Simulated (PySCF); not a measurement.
# How long does PBE0 take for C6H8ClFO?

C6H8ClFO (SMILES C=CCC1OC1(F)CCl) has 17 atoms, and is taken here as neutral and with spin multiplicity 1. An NMR calculation at the PBE0/pcSseg-1 level (200 basis functions) needed 42 s in PySCF, on 1 thread of an Arm Neoverse V1. Every run below took under a minute.

Neighbour distances include: C–Cl 1.78 Å, C–F 1.36 Å, C–O 1.37 to 1.42 Å, C–C 1.32 to 1.51 Å. NMR calculations with field gradients, computed with PySCF 2.14.0 (with in-house routines). Settings: density fitting. Each one ran with 1 thread of an Arm Neoverse V1.

| Method | Basis | Mean C shielding (ppm) | Mean H shielding (ppm) | HOMO–LUMO gap (eV) | Wall time | Notes |
| --- | --- | --- | --- | --- | --- | --- |
| HCTH407 | pcseg-1 (170 functions) | 105.4 | 27.74 | 5.71 | 38 s |  |
| PBE0 | pcSseg-1 (200 functions) | 100.4 | 27.60 | 7.89 | 42 s | also fields on a grid |

No cost ratio is given, since the runs differ in settings.

Times are wall-clock times, each measured once on a shared host, where other jobs can slow it. The results hold for the settings shown, and need not be converged.
